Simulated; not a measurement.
# How long does r²SCAN take for GdAu2Si2?

The system is a crystal of composition GdAu2Si2. A run at the r²SCAN level (5 atoms, 11×11×11 k mesh) took 79 s, on 2 threads of an Intel Xeon Platinum 8488C (Sapphire Rapids). Every run below took under five minutes.

Cell: 5 atoms, space group I4/mmm, edges of 5.902 Å, angles of 137.9°, 137.9° and 61.1°, 18.30 Å³ per atom. Single points with forces, stress and field gradients, run with an electronic-structure code. Settings: an 11×11×11 k mesh; spin-polarised. Each one ran with 2 threads of an Intel Xeon Platinum 8488C (Sapphire Rapids).

| Method | Basis | Gap (eV) | Pressure (GPa) | Largest force (eV/Å) | Net moment (μB) | Wall time | Notes |
| --- | --- | --- | --- | --- | --- | --- | --- |
| LDA+U | PAW (an earlier set), 420 eV | none | −3.9 | 0.086 | 7.08 | 36 s | U = 6 eV on Gd; also populations and fields on a grid |
| PBEsol | PAW with unfrozen cores, 280 eV | none | −0.9 | 0.039 | 6.91 | 89 s |  |
| r²SCAN | PAW (an earlier set), 500 eV | none | 1.7 | 0.211 | 7.02 | 79 s | also populations |

No ratio to LDA+U is drawn for r²SCAN, since the runs differ in settings.

The r²SCAN run was launched with `dft run input.yaml --threads 2 --pin off --max-ram 5120MiB --backend cpu --events-out ev --progress --plain --runs-dir out`.

Each time is the wall time of a single run on a host shared with other jobs, which makes it rough. The program was a development build of December 2026, and later builds may differ in speed. With spin, its times can include a search for a lower state. Some runs may not have reached the lowest state. The results hold for the settings shown, and need not be converged.
